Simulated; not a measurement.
# How long does HSE06 take for BaHfF6?

The system is a crystal of composition BaHfF6. A run at the HSE06 level (16 atoms, 2×2×4 k mesh) took 1.9 min, on one NVIDIA H100 GPU and 2 threads of an AMD EPYC 7R13 (Zen 3). Every run below took under five minutes.

Cell: 16 atoms, space group Cmme, edges of 6.881, 6.881 and 5.457 Å, angles of 90°, 90° and 113.2°, 14.84 Å³ per atom. Single points with forces, stress and bands on a path, computed with an electronic-structure code. Settings: no spin polarisation. Each run used one NVIDIA H100 GPU and 2 threads of an AMD EPYC 7R13 (Zen 3).
- PBE (plane waves to 420 eV with PAW; 4×4×6 mesh; also fields on a grid): 19 s; gap 7.38 eV, pressure 3.6 GPa, largest force 0.255 eV/Å
- r²SCAN (plane waves to 500 eV with PAW; 4×4×6 mesh): 21 s; gap 8.05 eV, pressure 0.0 GPa, largest force 0.001 eV/Å
- HSE06 (plane waves to 420 eV with PAW; 2×2×4 mesh): 1.9 min; gap 9.53 eV, pressure 0.8 GPa, largest force 0.049 eV/Å
- PBE0 (plane waves to 420 eV with PAW; 2×2×4 mesh; also fields on a grid): 2.4 min; gap 10.31 eV, pressure 0.8 GPa, largest force 0.051 eV/Å

No ratio to PBE is drawn for r²SCAN, HSE06 or PBE0, since the runs differ in settings.

Starting cell: 16 atoms, space group Cmme, edges of 6.904, 6.904 and 5.587 Å, angles of 90°, 90° and 112°, 15.44 Å³ per atom. Relaxation of cell and atoms, run with an electronic-structure code. Settings: plane waves to 500 eV with PAW; a 4×4×4 k mesh; no spin polarisation. r²SCAN took 1.8 min on one NVIDIA H100 GPU and 2 threads of an AMD EPYC 7R13 (Zen 3). Result: relaxed volume 14.84 Å³/atom, gap 8.05 eV.

Times are wall-clock times, each measured once on a shared host, where other jobs can slow it. Other jobs may have used the GPU too. The program was a development build of December 2026, and later builds may differ in speed. Gaps are read on the k mesh, which can miss the band edges. The results hold for the settings shown, and need not be converged.
